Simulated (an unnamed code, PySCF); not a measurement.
# C5H10SSi: results and run times by method

C5H10SSi (SMILES CC#CCS[SiH2]C) has 17 atoms, and is taken here as neutral and with spin multiplicity 1. An NMR calculation at the PBE0/pcSseg-1 level (183 basis functions) finished in PySCF.

Neighbour distances include: Si–S 2.15 Å, C–S 1.84 Å, Si–C 1.89 Å, C–C 1.20 to 1.45 Å. Single points, run with the unnamed code. Each one ran with 4 threads of an Arm Neoverse V1.

| Method | Basis | Energy (hartree) | Wall time | Notes |
| --- | --- | --- | --- | --- |
| r²SCAN-D4 | def2-SVP (156 functions) | −883.66377 | 2.1 s | no search from other starts |
| HF | STO-3G (53 functions) | −871.59972 | 0.22 s |  |

No ratio is drawn from the two times, since the runs differ in settings.

Neighbour distances include: Si–S 2.15 Å, C–S 1.84 Å, Si–C 1.89 Å, C–C 1.20 to 1.45 Å. NMR calculation with field gradients, computed with PySCF 2.14.0 (with in-house routines). Settings: pcSseg-1 (183 functions); density fitting; PBE0. Result: mean C shielding 148.6 ppm, mean H shielding 29.34 ppm, HOMO–LUMO gap 6.90 eV.

The r²SCAN-D4/def2-SVP run was launched with `dft run input.yaml --threads 4 --pin off --max-ram 7830MiB --events-out events.jsonl --progress --plain --runs-dir runs`.

Each time is the wall time of a single run on a host shared with other jobs, which makes it rough. The unnamed code was a development build of December 2026, and later builds may differ in speed. Unless noted, its times include a search for a lower state from other starts. The results hold for the settings shown, and need not be converged.
